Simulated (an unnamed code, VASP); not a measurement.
Timings for NaInP2O7: PBE and r²SCAN

The system is a periodic cell of composition NaInP2O7. A run at the r²SCAN level (44 atoms, 3×3×3 k mesh) finished in 15 min in VASP, on one NVIDIA H100 GPU and 4 MPI ranks on an AMD EPYC 7R13 (Zen 3).

Starting cell: 44 atoms, space group P2_1/c, edges of 7.500, 8.177 and 9.835 Å, angles of 90°, 112.1° and 90°, 12.70 Å³ per atom. Relaxation of the atoms, computed with the unnamed code. Further output: populations, fields on a grid and field gradients. Settings: plane waves to 420 eV with PAW; a 3×3×3 k mesh; no spin polarisation; PBE. Result: gap 3.97 eV.

Cell: 44 atoms, space group P2_1/c, edges of 7.500, 8.177 and 9.835 Å, angles of 90°, 112.1° and 90°, 12.70 Å³ per atom. Single point with forces, stress and field gradients, computed with VASP 6.6.1. Settings: plane waves to 580 eV with PAW (In_d, Na_pv, O, P); a 3×3×3 k mesh; no spin polarisation. r²SCAN took 15 min on one NVIDIA H100 GPU and 4 MPI ranks on an AMD EPYC 7R13 (Zen 3). Result: gap 4.65 eV, pressure −3.3 GPa, largest force 0.699 eV/Å.

The forces show that the atoms are well away from equilibrium. The time of r²SCAN includes a first step with PBE, which took 5.9 min. A busy host probably lengthened the run of r²SCAN.

Each step of the r²SCAN run was launched with:
    mpirun -np 4 vasp_std > vasp.out

Times are wall-clock times, each measured once on a host shared with other jobs, which makes it rough. Other jobs may have used the GPU too. Gaps are read on the k mesh, which can miss the band edges. Results belong to these settings; their convergence is not shown here.
